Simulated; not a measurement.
# BSiH4O at 6 levels of theory: results, times and hardware

BSiH4O has 7 atoms, and is taken here with a charge of +1 and with spin multiplicity 1. A run at the CCSD(T)/def2-TZVPP level (160 basis functions) needed 12 s, on 2 threads of an Intel Xeon Platinum 8488C (Sapphire Rapids). Every run below took under a minute.

Neighbour distances include: Si–O 1.89 Å, B–O 1.43 Å, Si–H 1.51 Å, O–H 0.97 Å. Single points, computed with an electronic-structure code. Settings: def2-TZVPP (160 functions). Hardware for each run: 2 threads of an Intel Xeon Platinum 8488C (Sapphire Rapids).

| Method | Energy (hartree) | Correlation energy (hartree) | HOMO–LUMO gap (eV) | Wall time | Notes |
| --- | --- | --- | --- | --- | --- |
| PBE-D4 | −391.43799 | – | – | 1.1 s |  |
| r²SCAN-D4 | −391.62517 | – | – | 1.6 s |  |
| B3LYP-D4 | −391.75630 | – | – | 1.2 s |  |
| PBE0-D4 | −391.47390 | – | 4.64 | 1.6 s |  |
| ωB97M-V | −391.66139 | – | – | 3.4 s |  |
| CCSD(T) | −391.07730 | −0.47943 | – | 12 s | 7 frozen orbitals |

On like hardware and at like settings, r²SCAN-D4 took about 1.5 times as long as PBE-D4, ωB97M-V about 3.2 times and CCSD(T) about 11 times.

The CCSD(T) run was launched with `dft run in.yaml --threads 2 --pin off --events-out ev --progress --plain --max-ram 4352MiB`.

Times are wall-clock times, each measured once on a shared host, where other jobs can slow it. The program was a development build of December 2026, and later builds may differ in speed. Unless noted, its times include a search for a lower state from other starts. Results belong to these settings; their convergence is not shown here.
